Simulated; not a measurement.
# How long does CCSD(T) take for C6H12O?

C6H12O (SMILES C=CC(C)COC) has 19 atoms, and is taken here as neutral and with spin multiplicity 1. A run at the CCSD(T)/def2-SVP level (158 basis functions) took 2.6 min, on 2 threads of an Intel Xeon at 2.5 GHz (Skylake/Cascade Lake). Every run below took under five minutes.

Neighbour distances: C–O 1.40 to 1.41 Å, C–C 1.34 to 1.54 Å, C–H 1.09 to 1.11 Å. Single points, computed with an electronic-structure code. Each one ran with 2 threads of an Intel Xeon at 2.5 GHz (Skylake/Cascade Lake).
- MP2 (def2-TZVPP, 385 functions; 7 frozen orbitals): 61 s; energy −310.39927 hartree, correlation energy −1.26133 hartree
- CCSD(T) (def2-SVP, 158 functions; 7 frozen orbitals): 2.6 min; energy −309.93360 hartree, correlation energy −1.14098 hartree

No ratio is drawn from the two times, since the runs differ in settings.

Another geometry was used too. Neighbour distances: C–O 1.40 to 1.41 Å, C–C 1.32 to 1.53 Å, C–H 1.08 to 1.10 Å. Single point, computed with an electronic-structure code. Settings: def2-SVP (158 functions); no search from other starts. r²SCAN-D4 took 7.2 s on 2 threads of an Intel Xeon at 2.5 GHz (Skylake/Cascade Lake). Result: energy −310.62608 hartree, HOMO–LUMO gap 5.90 eV.

The CCSD(T)/def2-SVP run was launched with `dft run input.yaml --threads 2 --pin off --max-ram 5220MiB --events-out events.jsonl --progress --plain --runs-dir runs`.

Each time is the wall time of a single run on a shared host, where other jobs can slow it. The program was a development build of December 2026, and later builds may differ in speed. Unless noted, its times include a search for a lower state from other starts. The results hold for the settings shown, and need not be converged.
